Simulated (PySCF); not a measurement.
# How long does PBE0 take for C8H12OSi?

C8H12OSi (SMILES C#CC12CC([SiH3])C(O)C1C2) has 22 atoms, and is taken here as neutral and with spin multiplicity 1. An NMR calculation at the PBE0/6-31G* level (168 basis functions) took 78 s in PySCF, on 1 thread of an Intel Xeon at 2.5 GHz. Every run below took under five minutes.

Neighbour distances include: Si–C 1.91 Å, C–O 1.42 Å, C–C 1.20 to 1.54 Å, Si–H 1.45 to 1.47 Å. NMR calculations, computed with PySCF 2.14.0 (with in-house routines). Settings: 6-31G* (168 functions); density fitting. Each run used 1 thread of an Intel Xeon at 2.5 GHz.
- PBE: 2.2 min; mean C shielding 145.8 ppm, mean H shielding 29.78 ppm, HOMO–LUMO gap 6.09 eV
- PBE0: 78 s; mean C shielding 150.6 ppm, mean H shielding 29.90 ppm, HOMO–LUMO gap 8.33 eV

With matching settings and hardware, PBE0 took about 0.59 times as long as PBE. A ratio under one can come from fewer iterations or a quieter host.

Times are wall-clock times, each measured once on a shared host, where other jobs can slow it. The results hold for the settings shown, and need not be converged.
